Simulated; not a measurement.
# Timings for Ru2Al6: PBE, MP2 and more

Ru2Al6 has 8 atoms, and is taken here as neutral and with spin multiplicity 3, which need not be its ground state. A run at the MP2/def2-TZVP level (302 basis functions) took 96 s, on 4 threads of an Arm Neoverse V1, building on an earlier run. Every run below took under five minutes.

Neighbour distances: Ru–Al 2.37 to 2.60 Å, Al–Al 2.61 to 3.00 Å. Single points, run with an electronic-structure code. Settings: def2-TZVP (302 functions); unrestricted; no search from other starts; core potential; started from an earlier run. Each one ran with 4 threads of an Arm Neoverse V1.

| Method | Energy (hartree) | Correlation energy (hartree) | Wall time | Notes |
| --- | --- | --- | --- | --- |
| PBE-D4 | −1643.91853 | – | 23 s |  |
| r²SCAN-D4 | −1644.53315 | – | 66 s |  |
| BHLYP-D4 | −1644.24863 | – | 4.1 min |  |
| PBE0-D4 | −1643.88798 | – | 89 s |  |
| r²SCANh-D4 | −1644.45657 | – | 4.0 min |  |
| MP2 | −1641.18777 | −1.48247 | 96 s | 30 frozen orbitals |

No ratio to PBE-D4 is drawn for the higher levels, because of a start from an earlier run. ⟨S²⟩ of the unrestricted determinant reaches 5.21, against 2.00 for a pure spin state.

The MP2 run was launched with `dft run in.yaml --threads 4 --pin off --events-out ev --progress --plain --max-ram 6963MiB`.

Each time is the wall time of a single run on a shared host, where other jobs can slow it. The times of the program are those of a development build of December 2026. Results belong to these settings; their convergence is not shown here.
